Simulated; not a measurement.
# The cost of calculations on C3H7FO2S

C3H7FO2S (SMILES CS(=O)(=O)CCF) has 14 atoms, and is taken here as neutral and with spin multiplicity 3, which need not be its ground state. A run at the PBE0/def2-SVPD level (212 basis functions) needed 35 s, on 4 threads of an Arm Neoverse V1. Every run below took under a minute.

Neighbour distances include: S–O 1.48 Å, C–S 1.81 to 1.84 Å, C–F 1.39 Å, C–C 1.51 Å. Single point, run with an electronic-structure code. Settings: def2-SVPD (212 functions); unrestricted. PBE0 took 35 s on 4 threads of an Arm Neoverse V1. Result: energy −765.78536 hartree.

Another geometry was used too. Neighbour distances include: S–O 1.44 Å, C–S 1.81 to 1.83 Å, C–F 1.38 Å, C–C 1.51 Å. Single point, computed with an electronic-structure code. Settings: def2-SVP (137 functions); unrestricted; no search from other starts. r²SCAN-D4 took 4.2 s on 4 threads of an Arm Neoverse V1. Result: energy −766.05936 hartree.

The PBE0/def2-SVPD run was launched with `dft run input.yaml --threads 4 --pin off --max-ram 7830MiB --events-out events.jsonl --progress --plain --runs-dir runs`.

Each time is the wall time of a single run on a shared host, where other jobs can slow it. The times of the program are those of a development build of December 2026. Unless noted, its times include a search for a lower state from other starts. The results hold for the settings shown, and need not be converged.
